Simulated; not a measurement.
# SiPH2O at 2 levels of theory: results, times and hardware

SiPH2O (SMILES O1[SiH2][P]1) has 5 atoms, and is taken here as neutral and with spin multiplicity 2. A run at the r²SCAN-D4/def2-SVP level (60 basis functions) took 1.3 s, on 2 threads of an Intel Xeon at 2.7 GHz. Every run below took under ten seconds.

Neighbour distances: Si–P 2.17 Å, P–O 1.71 Å, Si–O 1.67 Å, Si–H 1.45 Å. Single points, run with an electronic-structure code. Settings: unrestricted. Hardware for each run: 2 threads of an Intel Xeon at 2.7 GHz.
- r²SCAN-D4 (def2-SVP, 60 functions; no search from other starts): 1.3 s; energy −706.89445 hartree
- HF (STO-3G, 25 functions): 0.23 s; energy −697.46662 hartree

No cost ratio is given, since the runs differ in settings.

The r²SCAN-D4/def2-SVP run was launched with `dft run input.yaml --threads 2 --pin off --max-ram 4350MiB --events-out events.jsonl --progress --plain --runs-dir runs`.

Times are wall-clock times, each measured once on a host shared with other jobs, which makes it rough. The times of the program are those of a development build of December 2026. Unless noted, its times include a search for a lower state from other starts. Results belong to these settings; their convergence is not shown here.
